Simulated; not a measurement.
# CHNaSi: results and run times by method

CHNaSi (SMILES C#[Si][Na]) has 4 atoms, and is taken here as neutral and with spin multiplicity 1. A geometry optimisation at the PBE0-D4/def2-TZVP level (106 basis functions) took 41 s, on 2 threads of an Arm Neoverse N1. Every run below took under a minute.

Neighbour distances: Na–Si 2.69 Å, Si–C 1.69 Å, C–H 1.08 Å. Single points, computed with an electronic-structure code. Hardware for each run: 1 thread of an Arm Neoverse V1.

| Method | Basis | Energy (hartree) | Wall time | Notes |
| --- | --- | --- | --- | --- |
| r²SCAN-D4 | def2-SVP (52 functions) | −490.11966 | 1.6 s | no search from other starts |
| HF | STO-3G (24 functions) | −483.19335 | 0.10 s |  |

No ratio is drawn from the two times, since the runs differ in settings.

Neighbour distances at the start: Na–Si 2.69 Å, Si–C 1.69 Å, C–H 1.08 Å. Geometry optimisation, run with an electronic-structure code. Settings: def2-TZVP (106 functions). PBE0-D4 took 41 s on 2 threads of an Arm Neoverse N1. Result: energy −490.17027 hartree, dipole 7.39 D.

The PBE0-D4/def2-TZVP run was launched with `dft run in.yaml --threads 2 --pin off --events-out ev --progress --plain --max-ram 4352MiB`.

Times are wall-clock times, each measured once on a shared host, where other jobs can slow it. The times of the program are those of a development build of December 2026. Unless noted, its times include a search for a lower state from other starts. Results belong to these settings; their convergence is not shown here.
